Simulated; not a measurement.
The cost of calculations on NaCu6

NaCu6 has 7 atoms, and is taken here with a charge of −1 and with spin multiplicity 1. A run at the PBE0-D4/def2-TZVPD level (323 basis functions) finished in 34 s, on 4 threads of an Arm Neoverse V2, building on an earlier run. Every run below took under a minute.

Neighbour distances: Cu–Cu 2.37 to 2.90 Å, Na–Cu 2.73 to 2.98 Å. Single points, run with an electronic-structure code. Settings: def2-TZVPD (323 functions); no search from other starts; started from an earlier run. Hardware for each run: 4 threads of an Arm Neoverse V2.

Method     Energy (hartree)  HOMO–LUMO gap (eV)  Wall time  Notes
PBE-D4     −10004.17134      0.97                15 s       also forces
r²SCAN-D4  −10005.59751      1.19                31 s
HF         −9995.48362       3.32                22 s
BHLYP-D4   −10005.24932      2.47                32 s
PBE0-D4    −10004.10168      1.83                34 s

No ratio to PBE-D4 is drawn for r²SCAN-D4, BHLYP-D4 or PBE0-D4, since the runs differ in settings.

The PBE0-D4 run was launched with:
    dft run in.yaml --threads 4 --pin off --events-out ev --progress --plain --max-ram 4787MiB

Times are wall-clock times, each measured once on a shared host, where other jobs can slow it. The program was a development build of December 2026, and later builds may differ in speed. The results hold for the settings shown, and need not be converged.
